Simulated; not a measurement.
# How long does HSE06 take for PtF2?

The system is a crystal of composition PtF2. A run at the HSE06 level (3 atoms, 6×6×8 k mesh) finished in 9.2 min, on 1 thread of an AMD EPYC 9R14 (Zen 4).

Cell: 3 atoms, space group Cmmm, edges of 4.531, 4.531 and 3.112 Å, angles of 90°, 90° and 98.5°, 21.06 Å³ per atom. Single points, computed with an electronic-structure code. Settings: plane waves to 420 eV with PAW; no spin polarisation. Each run used 1 thread of an AMD EPYC 9R14 (Zen 4).

| Method | k mesh | Gap (eV) | Pressure (GPa) | Largest force (eV/Å) | Wall time | Notes |
| --- | --- | --- | --- | --- | --- | --- |
| PBE | 6×6×10 | 1.27 | – | – | 2.6 s | started from an earlier run; also analysis of states |
| PBEsol | 6×6×10 | 1.19 | −3.1 | 0.490 | 26 s | also forces, stress, bands on a path, DOS, Bader charges, populations and fields on a grid |
| HSE06 | 6×6×8 | 3.43 | −2.7 | 0.499 | 9.2 min | also forces, stress, bands on a path, DOS, populations and fields on a grid |

No ratio to PBE is drawn for HSE06, since the runs differ in settings.

The HSE06 run was launched with `dft run input.yaml --threads 1 --pin off --max-ram 2560MiB --backend cpu --events-out ev --progress --plain --runs-dir out`.

Each time is the wall time of a single run on a shared host, where other jobs can slow it. The program was a development build of December 2026, and later builds may differ in speed. Gaps are read on the k mesh, which can miss the band edges. The results hold for the settings shown, and need not be converged.
